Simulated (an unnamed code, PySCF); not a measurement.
# How long does CCSD(T) take for C2H3Ge?

C2H3Ge (SMILES [C]#[C][GeH3]) has 6 atoms, and is taken here as neutral and with spin multiplicity 4, which need not be its ground state. A run at the CCSD(T)/def2-SVPD level (102 basis functions) took 4.8 min in the unnamed code, on 1 thread of an Arm Neoverse V1.

Neighbour distances: Ge–C 1.90 Å, C–C 1.21 Å, Ge–H 1.53 Å. Single points, run with the unnamed code. Settings: def2-SVPD (102 functions); unrestricted. Each run used 1 thread of an Arm Neoverse V1.

| Method | Energy (hartree) | Correlation energy (hartree) | Wall time | Notes |
| --- | --- | --- | --- | --- |
| PBE | −2153.89293 | – | 3.9 min |  |
| revPBE | −2154.14055 | – | 3.9 min |  |
| HF | −2152.22032 | – | 64 s |  |
| B3LYP | −2154.36411 | – | 3.2 min |  |
| BHLYP | −2154.25322 | – | 3.1 min |  |
| PBE0 | −2153.96016 | – | 3.1 min |  |
| MP2 | −2152.62321 | −0.40289 | 2.1 min | 11 frozen orbitals |
| CCSD(T) | −2152.68282 | −0.46250 | 4.8 min | 11 frozen orbitals |

No ratio to PBE is drawn for the higher levels, because of different settings or searches for a lower state. MP2 gives 87 % of the correlation energy of CCSD(T).

The geometry is the same as above. Single points, computed with PySCF 2.14.0. Settings: def2-SVPD (102 functions); unrestricted. Hardware for each run: 1 thread of an Arm Neoverse V2.

| Method | Energy (hartree) | Dipole (D) | Notes |
| --- | --- | --- | --- |
| M06-L | −2154.26081 | 0.60 |  |
| PBE0 | −2153.96016 | 0.39 |  |
| B2PLYP | −2153.85203 | – | 11 frozen orbitals |

The CCSD(T) run was launched with `dft run job.yaml --threads 1 --pin off --max-ram 3480MiB --events-out events.jsonl --progress --plain --runs-dir runs`.

Each time is the wall time of a single run on a host shared with other jobs, which makes it rough. The unnamed code was a development build of December 2026, and later builds may differ in speed. Unless noted, its times include a search for a lower state from other starts. Results belong to these settings; their convergence is not shown here.
